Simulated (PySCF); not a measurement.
# How long does ωB97X take for C2H6O2Pb?

C2H6O2Pb has 11 atoms, and is taken here as neutral and with spin multiplicity 1. A run at the ωB97X level (112 basis functions) finished in 12 s in PySCF, on 2 threads of an Arm Neoverse V1, building on an earlier run. Every run below took under a minute.

Neighbour distances: Pb–O 2.11 Å, C–O 1.39 Å, C–H 1.11 Å. Single points with forces, computed with PySCF 2.14.0. Settings: Pb def2-SVP with ECP60, O def2-SVP, C def2-SVP, H def2-SVP (112 functions); density fitting; started from an earlier run. Hardware for each run: 2 threads of an Arm Neoverse V1.

| Method | Energy (hartree) | HOMO–LUMO gap (eV) | Dipole (D) | Wall time |
| --- | --- | --- | --- | --- |
| PBE | −422.73348 | 2.85 | 0.76 | 10 s |
| ωB97X | −422.94004 | 9.02 | 1.33 | 12 s |

No cost ratio is given, because of a start from an earlier run.

The ωB97X run was launched with `OMP_NUM_THREADS=2 python run.py`.

Each time is the wall time of a single run on a shared host, where other jobs can slow it. Results belong to these settings; their convergence is not shown here.
